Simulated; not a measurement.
# Timings for CH5GaOSi: PBE, CCSD(T) and more

CH5GaOSi has 9 atoms, and is taken here as neutral and with spin multiplicity 1. A run at the CCSD(T)/def2-TZVPP level (222 basis functions) finished in 1.8 min, on 4 threads of an Arm Neoverse V1. Every run below took under five minutes.

Neighbour distances include: Ga–O 2.06 Å, Si–O 1.54 Å, Si–C 1.84 Å, Ga–H 1.67 Å. Single points, run with an electronic-structure code. Each one ran with 4 threads of an Arm Neoverse V1.

| Method | Basis | Energy (hartree) | Correlation energy (hartree) | HOMO–LUMO gap (eV) | Dipole (D) | Wall time | Notes |
| --- | --- | --- | --- | --- | --- | --- | --- |
| PBE-D4 | def2-TZVPP (222 functions) | −2330.16450 | – | 0.90 | 5.55 | 2.7 s | also forces |
| r²SCAN-D4 | def2-TZVPP (222 functions) | −2330.63493 | – | 1.02 | 6.21 | 5.5 s | also forces |
| PBE0-D4 | def2-TZVPP (222 functions) | −2330.22713 | – | 2.06 | – | 2.8 s |  |
| ωB97M-V | def2-TZVPP (222 functions) | −2330.55694 | – | 5.48 | 8.23 | 11 s | also forces |
| ωB97X-V | def2-TZVPP (222 functions) | −2330.46238 | – | 5.69 | – | 7.5 s |  |
| B2PLYP | def2-TZVPP (222 functions) | −2330.16153 | – | – | – | 4.9 s | 16 frozen orbitals |
| MP2 | def2-QZVPP (423 functions) | −2328.95606 | −1.03142 | – | – | 21 s | 16 frozen orbitals |
| CCSD(T) | def2-TZVPP (222 functions) | −2328.67386 | −0.80478 | – | – | 1.8 min | 16 frozen orbitals |

On like hardware and at like settings, r²SCAN-D4/def2-TZVPP took about 2.0 times as long as PBE-D4/def2-TZVPP, and ωB97M-V/def2-TZVPP about 4.1 times. No ratio to PBE-D4/def2-TZVPP is drawn for the other higher levels, since the runs differ in settings.

The CCSD(T)/def2-TZVPP run was launched with `dft run in.yaml --threads 4 --pin off --events-out ev --progress --plain --max-ram 10444MiB`.

Times are wall-clock times, each measured once on a shared host, where other jobs can slow it. The program was a development build of December 2026, and later builds may differ in speed. Unless noted, its times include a search for a lower state from other starts. The results hold for the settings shown, and need not be converged.
